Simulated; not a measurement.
# CH7AlSi2 at 2 levels of theory: results, times and hardware

CH7AlSi2 has 11 atoms, and is taken here as neutral and with spin multiplicity 1. A run at the r²SCAN-D4/def2-SVP level (103 basis functions) finished in 1.5 s, on 2 threads of an Intel Xeon 6975P-C (Granite Rapids). Every run below took under ten seconds.

Neighbour distances include: Al–Si 2.49 to 2.62 Å, Si–C 1.90 to 1.95 Å, Si–H 1.49 to 1.50 Å, Al–H 1.56 to 1.66 Å. Single points, computed with an electronic-structure code. Hardware for each run: 2 threads of an Intel Xeon 6975P-C (Granite Rapids).
- r²SCAN-D4 (def2-SVP, 103 functions; no search from other starts): 1.5 s; energy −863.18159 hartree, HOMO–LUMO gap 1.37 eV
- HF (STO-3G, 39 functions): 0.16 s; energy −851.50846 hartree

No ratio is drawn from the two times, since the runs differ in settings.

The r²SCAN-D4/def2-SVP run was launched with `dft run input.yaml --threads 2 --pin off --max-ram 4350MiB --events-out events.jsonl --progress --plain --runs-dir runs`.

Times are wall-clock times, each measured once on a shared host, where other jobs can slow it. The times of the program are those of a development build of December 2026. Unless noted, its times include a search for a lower state from other starts. Results belong to these settings; their convergence is not shown here.
